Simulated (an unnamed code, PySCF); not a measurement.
# C4H5NO at 3 levels of theory: results, times and hardware

C4H5NO has 11 atoms, and is taken here with a charge of +1 and with spin multiplicity 2. A run at the B3LYP/6-31G* level (94 basis functions) finished in 68 s in PySCF, on 1 thread of an Arm Neoverse V2.

Neighbour distances include: N–O 1.35 Å, C–O 1.34 Å, C–N 1.30 Å, C–C 1.37 to 1.48 Å. Single points, computed with PySCF 2.14.0. Settings: unrestricted. Each run used 1 thread of an Arm Neoverse V2.

| Method | Basis | Energy (hartree) | Wall time |
| --- | --- | --- | --- |
| HF | 3-21G (64 functions) | −281.72579 | 1.1 s |
| B3LYP | 6-31G* (94 functions) | −285.00837 | 68 s |

No cost ratio is given, since the runs differ in settings. ⟨S²⟩ of the unrestricted determinant reaches 0.93, against 0.75 for a pure spin state.

Another geometry was used too. Neighbour distances include: N–O 1.42 Å, C–O 1.41 Å, C–N 1.33 Å, C–C 1.31 to 1.54 Å. The geometry need not be a minimum. Single point, computed with the unnamed code. Settings: def2-TZVPD (270 functions); restricted open-shell; no search from other starts; density fitting; scalar-relativistic. PBEsol-D4 result: energy −283.78509 hartree.

The B3LYP/6-31G* run was launched with `OMP_NUM_THREADS=1 python run.py`.

Each time is the wall time of a single run on a host shared with other jobs, which makes it rough. The results hold for the settings shown, and need not be converged.
